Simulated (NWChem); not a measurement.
# The cost of calculations on CuHCl2

CuHCl2 has 4 atoms, and is taken here as neutral and with spin multiplicity 1. A run at the TPSS-D3(0)/6-31G* level finished in 13 s in NWChem, on 1 thread of an AMD EPYC 9R45 (Zen 5).

Neighbour distances: Cu–Cl 2.08 Å, Cl–H 1.28 Å. No bond of normal length joins CuCl and HCl, which come within 3.25 Å. Single point, run with NWChem 7.3.0. Settings: def2-SVP (72 functions). B97-D took 42 s on 1 thread of an Intel Xeon 6975P-C (Granite Rapids). Result: energy −2561.83958 hartree, dipole 5.32 D.

Another geometry was used too. Neighbour distances: Cu–Cl 2.08 Å, Cl–H 1.28 Å. No bond of normal length joins HCl and CuCl, which come within 4.60 Å. Single point, computed with NWChem 7.3.0. Settings: 6-31G*. TPSS-D3(0) took 13 s on 1 thread of an AMD EPYC 9R45 (Zen 5). Result: energy −2561.22314 hartree.

The TPSS-D3(0)/6-31G* run was launched with `nwchem cl2cuh.nw > cl2cuh.out`.

Times are wall-clock times, each measured once on a shared host, where other jobs can slow it. Results belong to these settings; their convergence is not shown here.
